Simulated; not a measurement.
# C3H6FNO: results and run times by method

C3H6FNO has 12 atoms, and is taken here with a charge of −1 and with spin multiplicity 2. A run at the B2GP-PLYP/ANO-RCC-VTZP level (264 basis functions) took 2.0 min, on 4 threads of an Arm Neoverse V2. Every run below took under five minutes.

Neighbour distances include: C–F 1.33 Å, C–O 1.31 to 1.44 Å, C–N 1.25 Å, C–C 1.50 Å. Single points, computed with an electronic-structure code. Settings: unrestricted. Hardware for each run: 4 threads of an Arm Neoverse V2.

| Method | Basis | Energy (hartree) | Wall time | Notes |
| --- | --- | --- | --- | --- |
| B3LYP-D3(BJ) | aug-cc-pVDZ (192 functions) | −347.78596 | 21 s | density fitting |
| B2GP-PLYP | ANO-RCC-VTZP (264 functions) | −347.77015 | 2.0 min | 6 frozen orbitals |

No ratio is drawn from the two times, since the runs differ in settings.

The B2GP-PLYP/ANO-RCC-VTZP run was launched with `dft run in.yaml --threads 4 --pin off --events-out ev --progress --plain --max-ram 10444MiB`.

Each time is the wall time of a single run on a host shared with other jobs, which makes it rough. The times of the program are those of a development build of December 2026. Unless noted, its times include a search for a lower state from other starts. Results belong to these settings; their convergence is not shown here.
